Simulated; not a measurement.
# C2H4NSi: results and run times by method

C2H4NSi has 8 atoms, and is taken here with a charge of +1 and with spin multiplicity 1. A run at the CCSD(T)/def2-TZVPP level (191 basis functions) took 54 s, on 2 threads of an Arm Neoverse V1.

Neighbour distances include: Si–N 1.65 Å, Si–C 1.92 to 2.04 Å, C–N 1.49 Å, C–C 1.55 Å. Single points, run with an electronic-structure code. Settings: def2-TZVPP (191 functions). Each run used 2 threads of an Arm Neoverse V1.
- PBE-D4: 2.7 s; energy −422.20447 hartree
- r²SCAN-D4: 5.5 s; energy −422.40236 hartree
- B3LYP-D4: 3.3 s; energy −422.53098 hartree
- PBE0-D4: 3.3 s; energy −422.22495 hartree, HOMO–LUMO gap 3.20 eV
- ωB97M-V: 11 s; energy −422.42770 hartree
- CCSD(T) (8 frozen orbitals): 54 s; energy −421.77750 hartree, correlation energy −0.70417 hartree

On like hardware and at like settings, r²SCAN-D4 took about 2.0 times as long as PBE-D4, ωB97M-V about 3.9 times and CCSD(T) about 20 times.

The CCSD(T) run was launched with `dft run in.yaml --threads 2 --pin off --events-out ev --progress --plain --max-ram 4352MiB`.

Each time is the wall time of a single run on a shared host, where other jobs can slow it. The program was a development build of December 2026, and later builds may differ in speed. Unless noted, its times include a search for a lower state from other starts. Results belong to these settings; their convergence is not shown here.
